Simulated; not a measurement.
# What HF and r²SCAN cost for C5H8AlCl

C5H8AlCl (SMILES C=[CH][Al]([Cl])[CH]1CC1) has 15 atoms, and is taken here as neutral and with spin multiplicity 1. A run at the r²SCAN-D4/def2-SVP level (146 basis functions) took 2.1 s, on 4 threads of an Arm Neoverse V1. Every run below took under ten seconds.

Neighbour distances: Al–Cl 2.03 Å, Al–C 1.98 to 1.99 Å, C–C 1.33 to 1.52 Å, C–H 1.08 to 1.09 Å. Single points, run with an electronic-structure code. Each one ran with 4 threads of an Arm Neoverse V1.
- r²SCAN-D4 (def2-SVP, 146 functions; no search from other starts): 2.1 s; energy −897.45823 hartree
- HF (STO-3G, 51 functions): 0.20 s; energy −885.32833 hartree

No cost ratio is given, since the runs differ in settings.

The r²SCAN-D4/def2-SVP run was launched with `dft run input.yaml --threads 4 --pin off --max-ram 7830MiB --events-out events.jsonl --progress --plain --runs-dir runs`.

Times are wall-clock times, each measured once on a shared host, where other jobs can slow it. The times of the program are those of a development build of December 2026. Unless noted, its times include a search for a lower state from other starts. Results belong to these settings; their convergence is not shown here.
